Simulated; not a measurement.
# C2H8F2In2: results and run times by method

C2H8F2In2 has 14 atoms, and is taken here as neutral and with spin multiplicity 1. A run at the CCSD(T)/def2-SVP level (148 basis functions) took 51 s, on 4 threads of an Arm Neoverse V2. Every run below took under a minute.

Neighbour distances include: In–In 3.38 Å, In–F 2.15 Å, In–C 2.12 Å, In–H 1.70 Å. Single points, run with an electronic-structure code. Settings: core potential. Hardware for each run: 4 threads of an Arm Neoverse V2.

| Method | Basis | Energy (hartree) | Correlation energy (hartree) | HOMO–LUMO gap (eV) | Wall time | Notes |
| --- | --- | --- | --- | --- | --- | --- |
| LDA | def2-TZVPP (336 functions) | −658.51696 | – | 5.25 | 2.1 s |  |
| BLYP-D4 | def2-TZVPP (336 functions) | −661.07212 | – | 5.28 | 4.3 s |  |
| B97M-V | def2-TZVPP (336 functions) | −661.15412 | – | 5.74 | 17 s |  |
| r²SCAN-D4 | def2-TZVPP (336 functions) | −661.22820 | – | 6.01 | 9.0 s | also forces |
| HSE06-D4 | def2-TZVPP (336 functions) | −660.90492 | – | 6.57 | 7.5 s |  |
| PBE0-D4 | def2-TZVPP (336 functions) | −660.92230 | – | 7.31 | 7.0 s |  |
| r²SCANh-D4 | def2-TZVPP (336 functions) | −661.18576 | – | 6.71 | 11 s |  |
| B2PLYP | def2-TZVPP (336 functions) | −660.59846 | – | – | 14 s | 12 frozen orbitals |
| MP2 | def2-TZVPP (336 functions) | −659.37548 | −1.46066 | – | 9.0 s | 12 frozen orbitals |
| RPA@PBE | def2-TZVPP (336 functions) | −660.04736 | −2.23067 | – | 16 s | 12 frozen orbitals |
| CCSD(T) | def2-SVP (148 functions) | −658.50075 | −0.93749 | – | 51 s | 12 frozen orbitals |

At the same numerical settings on the same kind of machine, B2PLYP/def2-TZVPP took about 6.3 times as long as LDA/def2-TZVPP, MP2/def2-TZVPP about 4.2 times and RPA@PBE/def2-TZVPP about 7.4 times. No ratio to LDA/def2-TZVPP is drawn for r²SCAN-D4/def2-TZVPP or CCSD(T)/def2-SVP, since the runs differ in settings.

The CCSD(T)/def2-SVP run was launched with `dft run in.yaml --threads 4 --pin off --events-out ev --progress --plain --max-ram 11315MiB`.

Times are wall-clock times, each measured once on a shared host, where other jobs can slow it. The times of the program are those of a development build of December 2026. Unless noted, its times include a search for a lower state from other starts. The results hold for the settings shown, and need not be converged.
